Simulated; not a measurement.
# Timings for CH3BFS: HF and PBE0

CH3BFS (SMILES [CH2+]SBF) has 7 atoms, and is taken here with a charge of +1 and with spin multiplicity 1. A geometry optimisation at the PBE0-D4/def2-TZVP level (148 basis functions) took 50 s, on 1 thread of an Arm Neoverse V2. Every run below took under a minute.

Neighbour distances at the start include: C–S 1.64 Å, B–S 1.97 Å, B–F 1.30 Å, C–H 1.11 Å. Geometry optimisations, computed with an electronic-structure code. Settings: def2-TZVP (148 functions). Hardware for each run: 1 thread of an Arm Neoverse V2.

| Method | Energy (hartree) | Wall time |
| --- | --- | --- |
| HF | −561.11376 | 30 s |
| PBE0-D4 | −562.28864 | 50 s |

No ratio is drawn from the two times, because of possibly different numbers of steps.

The PBE0-D4 run was launched with `dft run input.yaml --threads 1 --pin off --max-ram 2560MiB --backend cpu --events-out ev --progress --plain --runs-dir out`.

Each time is the wall time of a single run on a shared host, where other jobs can slow it. The times of the program are those of a development build of December 2026. Unless noted, its times include a search for a lower state from other starts. The results hold for the settings shown, and need not be converged.
